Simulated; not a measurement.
# MgSiH2F at 2 levels of theory: results, times and hardware

MgSiH2F has 5 atoms, and is taken here as neutral and with spin multiplicity 2. A geometry optimisation at the PBE0-D4/def2-TZVP level (112 basis functions) took 30 s, on 2 threads of an Intel Xeon Platinum 8488C (Sapphire Rapids). Every run below took under a minute.

Neighbour distances at the start: Mg–Si 2.61 Å, Si–F 1.81 Å, Mg–F 2.07 Å, Si–H 1.52 Å. Geometry optimisation, computed with an electronic-structure code. Settings: def2-TZVP (112 functions); unrestricted. PBE0-D4 took 30 s on 2 threads of an Intel Xeon Platinum 8488C (Sapphire Rapids). Result: energy −590.36824 hartree, dipole 2.59 D.

Neighbour distances at the start: Mg–Si 2.50 Å, Si–F 1.71 Å, Mg–F 2.14 Å, Si–H 1.49 Å. Geometry optimisation, run with an electronic-structure code. Settings: def2-SVP (60 functions); unrestricted. PBE-D4 took 9.0 s on 2 threads of an Intel Xeon Platinum 8488C (Sapphire Rapids). Result: energy −590.01474 hartree, dipole 1.29 D.

The PBE0-D4/def2-TZVP run was launched with `dft run in.yaml --threads 2 --pin off --events-out ev --progress --plain --max-ram 4352MiB`.

Each time is the wall time of a single run on a shared host, where other jobs can slow it. The program was a development build of December 2026, and later builds may differ in speed. Unless noted, its times include a search for a lower state from other starts. The results hold for the settings shown, and need not be converged.
